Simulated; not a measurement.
The cost of calculations on In32SbHO47

The system is a supercell of composition In32SbHO47. A run at the HSE06 level (81 atoms, 1×1×1 shifted k mesh) finished in 27 s, on one NVIDIA GB200 GPU and 8 threads of an Arm Neoverse V2. Every run below took under a minute.

Cell: 81 atoms, edges of 10.161 Å, angles of 90°, 12.95 Å³ per atom. Single point with forces, populations and analysis of states, computed with an electronic-structure code. Settings: plane waves to 420 eV with PAW; a 1×1×1 shifted k mesh; no spin polarisation; symmetry off. HSE06 took 27 s on one NVIDIA GB200 GPU and 8 threads of an Arm Neoverse V2. Result: gap 1.93 eV, largest force 0.841 eV/Å.

The forces show that the atoms are well away from equilibrium.

Starting cell: 81 atoms, edges of 10.161 Å, angles of 90°, 12.95 Å³ per atom. Its atoms' positions may differ from those above. Relaxation of the atoms, run with an electronic-structure code. Further output: populations. Settings: plane waves to 420 eV with PAW; a 1×1×1 shifted k mesh; no spin polarisation; symmetry off. PBEsol took 17 s on one NVIDIA GB200 GPU and 8 threads of an Arm Neoverse V2. Result: gap 1.05 eV.

The HSE06 run was launched with:
    dft run in.yaml --threads 8 --pin off --max-ram 118750MiB --runs-dir r --events-out ev --progress --plain --backend cuda --devices 0, --max-vram 170GiB

Each time is the wall time of a single run on a shared host, where other jobs can slow it. Other jobs may have used the GPU too. The program was a development build of December 2026, and later builds may differ in speed. Gaps lie between the cell's highest filled and lowest empty level on the k mesh. The results hold for the settings shown, and need not be converged.
